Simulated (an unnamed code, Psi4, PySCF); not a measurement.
How long does CCSDT(Q) take for C2H3N?

C2H3N has 6 atoms, and is taken here as neutral and with spin multiplicity 1. A run at the CCSDT(Q)/cc-pVTZ level (132 basis functions) took 56 s in the unnamed code, on one NVIDIA H100 GPU and 2 threads of an AMD EPYC 7R13 (Zen 3). Every run below took under five minutes.

Neighbour distances: C–N 1.18 Å, C–C 1.46 Å, C–H 1.09 Å. Single points, run with the unnamed code.

Method          Basis                    Energy (hartree)  Correlation energy (hartree)  HOMO–LUMO gap (eV)  Dipole (D)  Wall time  Hardware                                            Notes
PBE             cc-pVTZ (132 functions)  −132.63090        –                             7.57                –           1.5 s      1 × NVIDIA H100 + 2 threads, AMD EPYC 7R13 (Zen 3)
revPBE          cc-pVTZ (132 functions)  −132.76607        –                             –                   –           1.1 s      1 × NVIDIA H100 + 2 threads, AMD EPYC 7R13 (Zen 3)
B97M-V          cc-pVTZ (132 functions)  −132.79039        –                             –                   –           1.4 s      1 × NVIDIA H100 + 2 threads, AMD EPYC 7R13 (Zen 3)
r²SCAN          cc-pVTZ (132 functions)  −132.71938        –                             –                   4.04        1.3 s      1 × NVIDIA H100 + 2 threads, AMD EPYC 7R13 (Zen 3)  also forces
HF              cc-pVTZ (132 functions)  −131.96864        –                             –                   –           2.3 s      1 thread, AMD EPYC 7R13 (Zen 3)                     unrestricted
B3LYP           cc-pVTZ (132 functions)  −132.80503        –                             –                   –           1.3 s      1 × NVIDIA H100 + 2 threads, AMD EPYC 7R13 (Zen 3)
HSE06           cc-pVTZ (132 functions)  −132.62845        –                             –                   –           2.3 s      1 × NVIDIA H100 + 2 threads, AMD EPYC 7R13 (Zen 3)
ωB97X-V         cc-pVTZ (132 functions)  −132.75568        –                             –                   –           3.0 s      1 × NVIDIA H100 + 2 threads, AMD EPYC 7R13 (Zen 3)
B2PLYP          cc-pVTZ (132 functions)  −132.69272        –                             –                   –           2.4 s      1 × NVIDIA H100 + 2 threads, AMD EPYC 7R13 (Zen 3)  3 frozen orbitals
RPA@PBE         cc-pVTZ (132 functions)  −132.76809        −0.82710                      –                   –           3.2 s      1 × NVIDIA H100 + 2 threads, AMD EPYC 7R13 (Zen 3)  3 frozen orbitals
SC-NEVPT2(8,8)  cc-pVTZ (132 functions)  −132.46128        –                             –                   –           5.5 s      1 × NVIDIA H100 + 2 threads, AMD EPYC 7R13 (Zen 3)  frozen core
CCSD(T)         cc-pVTZ (132 functions)  −132.52731        −0.55867                      –                   –           1.2 s      1 × NVIDIA H100 + 2 threads, AMD EPYC 7R13 (Zen 3)  3 frozen orbitals
CCSD(T)         cc-pVQZ (255 functions)  −132.56496        −0.58761                      –                   –           3.0 s      1 × NVIDIA H100 + 2 threads, AMD EPYC 7R13 (Zen 3)  3 frozen orbitals
BCCD(T)         cc-pVTZ (132 functions)  −132.52743        −0.55878                      –                   –           2.0 s      1 × NVIDIA H100 + 2 threads, AMD EPYC 7R13 (Zen 3)  3 frozen orbitals
CCSDT(Q)        cc-pVTZ (132 functions)  −132.52925        −0.56060                      –                   –           56 s       1 × NVIDIA H100 + 2 threads, AMD EPYC 7R13 (Zen 3)  3 frozen orbitals
CCSDTQ          cc-pVDZ (57 functions)   −132.40177        −0.46752                      –                   –           3.7 min    1 × NVIDIA H100 + 2 threads, AMD EPYC 7R13 (Zen 3)  3 frozen orbitals
full CI         STO-3G (18 functions)    −130.50388        –                             –                   –           3.2 s      1 × NVIDIA H100 + 2 threads, AMD EPYC 7R13 (Zen 3)  3 frozen orbitals

No ratio to PBE/cc-pVTZ is drawn for the higher levels, because of different settings or a GPU on a shared host. CCSDT(Q)/cc-pVTZ lies 1.94 millihartree below CCSD(T)/cc-pVTZ.

Neighbour distances at the start: C–N 1.15 Å, C–C 1.45 Å, C–H 1.09 Å. Geometry optimisations, run with the unnamed code.

Method     Basis                       Energy (hartree)  Correlation energy (hartree)  Dipole (D)  Wall time  Hardware                                                 Notes
PBE-D4     def2-TZVPP (135 functions)  −132.63862        –                             3.95        13 s       2 threads, Intel Xeon at 2.5 GHz (Skylake/Cascade Lake)
r²SCAN-D4  def2-TZVPP (135 functions)  −132.72492        –                             4.06        20 s       2 threads, Intel Xeon at 2.5 GHz (Skylake/Cascade Lake)
B3LYP-D4   def2-TZVPP (135 functions)  −132.81513        –                             4.01        23 s       2 threads, Intel Xeon at 2.5 GHz (Skylake/Cascade Lake)
B2PLYP     def2-TZVPP (135 functions)  −132.69796        –                             –           66 s       2 threads, Intel Xeon at 2.5 GHz (Skylake/Cascade Lake)  3 frozen orbitals
MP2        def2-TZVPP (135 functions)  −132.49204        −0.51636                      –           44 s       2 threads, Intel Xeon at 2.5 GHz (Skylake/Cascade Lake)  3 frozen orbitals
CCSD(T)    cc-pV(T+d)Z                 −132.52788        −0.55578                      –           2.3 min    4 threads, Arm Neoverse V1                               3 frozen orbitals

No ratio to PBE-D4/def2-TZVPP is drawn for the higher levels, because of different hardware or settings or possibly different numbers of steps.

Neighbour distances: C–N 1.15 Å, C–C 1.45 Å, C–H 1.09 Å. Single points, computed with Psi4 1.11. Settings: def2-TZVP (111 functions).

Method   Energy (hartree)  Correlation energy (hartree)  HOMO–LUMO gap (eV)  Dipole (D)  Notes
PBE      −132.63471        –                             7.92                3.94
TPSS     −132.82758        –                             8.15                3.93
HF       −131.97751        –                             15.85               4.21
ωB97X-V  −132.76180        –                             14.64               4.02
B2PLYP   −132.69443        –                             –                   –           3 frozen orbitals; density fitting for correlation
MP2      −132.48252        −0.50501                      –                   –           3 frozen orbitals
MP3      −132.49324        −0.51573                      –                   –           3 frozen orbitals
CCSD(T)  −132.52276        −0.54525                      –                   –           3 frozen orbitals

MP2 gives 93 % of the correlation energy of CCSD(T).

Another geometry was used too. Neighbour distances: C–N 1.16 Å, C–C 1.45 Å, C–H 1.10 Å. Single points, run with PySCF 2.14.0 (with in-house routines). Settings: def2-TZVP (111 functions); density fitting. Hardware for each run: 1 thread of an Intel Xeon 6975P-C (Granite Rapids).

Method         Energy (hartree)  HOMO–LUMO gap (eV)  Dipole (D)
PBE-D3(BJ)     −132.63801        7.80                3.95
r²SCAN-D3(BJ)  −132.72377        8.38                4.06
HF             −131.97601        15.77               4.23
HSE06          −132.65337        9.49                4.03

No ratio to PBE-D3(BJ) is drawn for r²SCAN-D3(BJ) or HSE06, because of different settings or a very short run.

The CCSDT(Q)/cc-pVTZ run was launched with:
    dft run in.yaml --threads 2 --pin off --events-out ev --progress --plain --max-ram 34560MiB --backend cuda --devices 0, --max-vram 37GiB

Times are wall-clock times, each measured once on a shared host, where other jobs can slow it. Other jobs may have used the GPU too. The times of the unnamed code are those of a development build of December 2026. Unless noted, its times include a search for a lower state from other starts. The results hold for the settings shown, and need not be converged.
